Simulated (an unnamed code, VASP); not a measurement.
CdCl2: results and run times by method

The system is a crystal of composition CdCl2. A run at the HSE06 level (6 atoms, 3×3×1 k mesh) took 2.9 min in VASP, with 1 MPI rank on an AMD EPYC 9R45 (Zen 5).

Starting cell: 6 atoms, space group P6_3mc, edges of 3.938, 3.938 and 12.605 Å, angles of 90°, 90° and 120°, 28.22 Å³ per atom. Relaxation of cell and atoms, run with the unnamed code. Settings: plane waves to 420 eV with PAW; a 6×6×2 k mesh; no spin polarisation. PBE result: relaxed volume 29.71 Å³/atom, gap 3.65 eV.

Another cell: 6 atoms, space group P6_3mc, edges of 3.882, 3.882 and 12.238 Å, angles of 90°, 90° and 60°, 26.63 Å³ per atom. Single point with forces, stress and fields on a grid, run with VASP 6.6.1. Settings: plane waves to 400 eV with PAW (Cd, Cl); a 3×3×1 k mesh; no spin polarisation. HSE06 took 2.9 min with 1 MPI rank on an AMD EPYC 9R45 (Zen 5). Result: gap 4.64 eV, pressure −2.5 GPa, largest force 0.672 eV/Å.

The forces show that the atoms are well away from equilibrium. The time of HSE06 includes a first step with PBE, which took 9.5 s.

Each step of the HSE06 run was launched with:
    mpirun -np 1 vasp_std > vasp.out

Each time is the wall time of a single run on a shared host, where other jobs can slow it. Gaps are read on the k mesh, which can miss the band edges. Results belong to these settings; their convergence is not shown here.
